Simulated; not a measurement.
# What r²SCAN and PBE0 cost for LiAlSiH5S

LiAlSiH5S has 9 atoms, and is taken here with a charge of +1 and with spin multiplicity 1. A geometry optimisation at the PBE0-D4/def2-TZVP level (155 basis functions) finished in 67 s, on 2 threads of an Arm Neoverse V1. Every run below took under five minutes.

Neighbour distances at the start include: Si–S 2.30 Å, Al–Si 2.43 Å, Li–S 2.34 Å, S–H 1.32 Å. Geometry optimisation, run with an electronic-structure code. Settings: def2-TZVP (155 functions). PBE0-D4 took 67 s on 2 threads of an Arm Neoverse V1. Result: energy −940.09711 hartree.

Neighbour distances at the start include: Si–S 2.24 Å, Al–Si 2.47 Å, Li–S 2.42 Å, S–H 1.36 Å. Geometry optimisation, run with an electronic-structure code. Settings: def2-SVP (88 functions). r²SCAN-D4 took 51 s on 1 thread of an Intel Xeon at 2.6 GHz (Ice Lake). Result: energy −940.07647 hartree.

The PBE0-D4/def2-TZVP run was launched with `dft run in.yaml --threads 2 --pin off --events-out ev --progress --plain --max-ram 4352MiB`.

Times are wall-clock times, each measured once on a host shared with other jobs, which makes it rough. The times of the program are those of a development build of December 2026. Unless noted, its times include a search for a lower state from other starts. Results belong to these settings; their convergence is not shown here.
